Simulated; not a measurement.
# Timings for InSi7O15: PBE, HSE06 and more

The system is a supercell of composition InSi7O15 with a charge of +1 per cell. A run at the HSE06 level (23 atoms, 1×1×1 shifted k mesh) finished in 39 s, on 8 threads of an AMD EPYC (Zen 3), building on an earlier run. Every run below took under a minute.

Cell: 23 atoms, edges of 8.726, 8.726 and 7.186 Å, angles of 65.7°, 65.7° and 48.6°, 15.93 Å³ per atom. Single points with forces, computed with an electronic-structure code. Settings: a 1×1×1 shifted k mesh; no spin polarisation. Hardware for each run: 8 threads of an AMD EPYC (Zen 3).

| Method | Basis | Gap (eV) | Largest force (eV/Å) | Wall time | Notes |
| --- | --- | --- | --- | --- | --- |
| LDA | PAW (an earlier set), 420 eV | 3.77 | 0.795 | 5.1 s |  |
| PBE | PAW (an earlier set), 550 eV | 3.92 | 0.037 | 9.6 s |  |
| r²SCAN | PAW (an earlier set), 500 eV | 4.50 | 0.663 | 8.7 s |  |
| HSE06 | PAW (an earlier set), 420 eV | 5.74 | 0.794 | 39 s | started from an earlier run; also populations and analysis of states |

No ratio to PBE is drawn for r²SCAN or HSE06, since the runs differ in settings. The gap is 1.97 eV wider with HSE06 than with LDA.

The HSE06 run was launched with `dft run input.yaml --threads 8 --pin off --max-ram 19783MiB --backend cpu --events-out ev --progress --plain --runs-dir out`.

Each time is the wall time of a single run on a shared host, where other jobs can slow it. The program was a development build of December 2026, and later builds may differ in speed. Gaps lie between the cell's highest filled and lowest empty level on the k mesh. The 1×1×1 mesh is coarse, and a denser one would cost more. Results belong to these settings; their convergence is not shown here.
